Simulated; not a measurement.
# The cost of calculations on C2H2NaO

C2H2NaO has 6 atoms, and is taken here with a charge of −1 and with spin multiplicity 1. A run at the CCSD(T)/def2-TZVPPD level (183 basis functions) finished in 1.7 min, on 2 threads of an Arm Neoverse V2.

Neighbour distances: Na–C 2.23 to 2.80 Å, C–O 1.26 Å, C–C 1.39 Å, C–H 1.10 to 1.14 Å. Single points, computed with an electronic-structure code. Settings: def2-TZVPPD (183 functions). Each one ran with 2 threads of an Arm Neoverse V2.
- PBE-D4: 6.0 s; energy −314.65500 hartree
- r²SCAN-D4: 9.5 s; energy −314.82153 hartree
- B3LYP-D4: 4.9 s; energy −314.95982 hartree
- PBE0-D4: 4.5 s; energy −314.65333 hartree, HOMO–LUMO gap 1.26 eV
- ωB97M-V: 14 s; energy −314.85403 hartree
- CCSD(T) (4 frozen orbitals): 1.7 min; energy −314.37963 hartree, correlation energy −0.82208 hartree

At the same numerical settings on the same kind of machine, r²SCAN-D4 took about 1.6 times as long as PBE-D4, ωB97M-V about 2.2 times and CCSD(T) about 17 times. The highest filled level lies above zero in at least one run, where the extra charge is then held only by the finite basis.

The CCSD(T) run was launched with `dft run in.yaml --threads 2 --pin off --events-out ev --progress --plain --max-ram 4352MiB`.

Each time is the wall time of a single run on a shared host, where other jobs can slow it. The times of the program are those of a development build of December 2026. Unless noted, its times include a search for a lower state from other starts. The results hold for the settings shown, and need not be converged.
